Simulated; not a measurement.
# How long does r²SCAN take for C2H3GaMg?

C2H3GaMg has 7 atoms, and is taken here as neutral and with spin multiplicity 1. A run at the r²SCAN-D4/def2-SVP level (93 basis functions) needed 3.6 s, on 2 threads of an Intel Xeon at 2.5 GHz (Skylake/Cascade Lake).

Neighbour distances include: Ga–C 2.12 Å, Mg–C 2.11 to 2.66 Å, C–C 1.34 Å, Mg–H 1.71 Å. Single points, run with an electronic-structure code. Each run used 2 threads of an Intel Xeon at 2.5 GHz (Skylake/Cascade Lake).

| Method | Basis | Energy (hartree) | HOMO–LUMO gap (eV) | Wall time | Notes |
| --- | --- | --- | --- | --- | --- |
| r²SCAN-D4 | def2-SVP (93 functions) | −2202.39558 | 2.59 | 3.6 s | no search from other starts |
| HF | STO-3G (40 functions) | −2174.36420 | – | 6.3 s |  |

No ratio is drawn from the two times, since the runs differ in settings.

The r²SCAN-D4/def2-SVP run was launched with `dft run input.yaml --threads 2 --pin off --max-ram 4350MiB --events-out events.jsonl --progress --plain --runs-dir runs`.

Times are wall-clock times, each measured once on a host shared with other jobs, which makes it rough. The times of the program are those of a development build of December 2026. Unless noted, its times include a search for a lower state from other starts. The results hold for the settings shown, and need not be converged.
